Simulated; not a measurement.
How long does CCSD(T) take for C2H2AlF?

C2H2AlF (SMILES C=[C-][Al+][F]) has 6 atoms, and is taken here as neutral and with spin multiplicity 1. A run at the CCSD(T)/def2-TZVPP level (163 basis functions) needed 29 s, on 2 threads of an Intel Xeon at 2.7 GHz.

Neighbour distances: Al–F 1.66 Å, Al–C 1.93 Å, C–C 1.32 Å, C–H 1.08 to 1.09 Å. Single points, computed with an electronic-structure code. Each one ran with 2 threads of an Intel Xeon at 2.7 GHz.

Method     Basis                    Energy (hartree)  Wall time  Notes
r²SCAN-D4  def2-SVP (70 functions)  −419.28812        0.78 s     no search from other starts
HF         STO-3G (26 functions)    −412.86336        0.10 s

No ratio is drawn from the two times, since the runs differ in settings.

Another geometry was used too. Neighbour distances: Al–F 1.67 Å, Al–C 1.89 Å, C–C 1.32 Å, C–H 1.10 Å. Single point, computed with an electronic-structure code. Settings: def2-TZVPP (163 functions). CCSD(T) (8 frozen orbitals) took 29 s on 2 threads of an Intel Xeon at 2.7 GHz. Result: energy −418.97336 hartree, correlation energy −0.69061 hartree.

The CCSD(T)/def2-TZVPP run was launched with:
    dft run input.yaml --threads 2 --pin off --max-ram 4350MiB --events-out events.jsonl --progress --plain --runs-dir runs

Times are wall-clock times, each measured once on a host shared with other jobs, which makes it rough. The times of the program are those of a development build of December 2026. Unless noted, its times include a search for a lower state from other starts. Results belong to these settings; their convergence is not shown here.
